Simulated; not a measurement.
The cost of calculations on GeSiH3Cl3

GeSiH3Cl3 has 8 atoms, and is taken here as neutral and with spin multiplicity 3, which need not be its ground state. A run at the PBE0-D4/def2-TZVP level (214 basis functions) finished in 15 s, on 4 threads of an Intel Xeon at 2.5 GHz. Every run below took under a minute.

Neighbour distances: Ge–Cl 2.17 Å, Ge–Si 2.39 Å, Si–H 1.50 Å. Single points, computed with an electronic-structure code. Settings: def2-TZVP (214 functions); unrestricted; no search from other starts. Each run used 4 threads of an Intel Xeon at 2.5 GHz.

Method     Energy (hartree)  Wall time  Notes
PBE-D4     −3747.89888       7.0 s      started from an earlier run
r²SCAN-D4  −3748.78662       14 s       started from an earlier run
PBE0-D4    −3748.07214       15 s

No ratio to PBE-D4 is drawn for r²SCAN-D4 or PBE0-D4, because of different settings or a start from an earlier run.

The PBE0-D4 run was launched with:
    dft run in.yaml --threads 4 --pin off --events-out ev --progress --plain --max-ram 4787MiB

Each time is the wall time of a single run on a shared host, where other jobs can slow it. The program was a development build of December 2026, and later builds may differ in speed. Results belong to these settings; their convergence is not shown here.
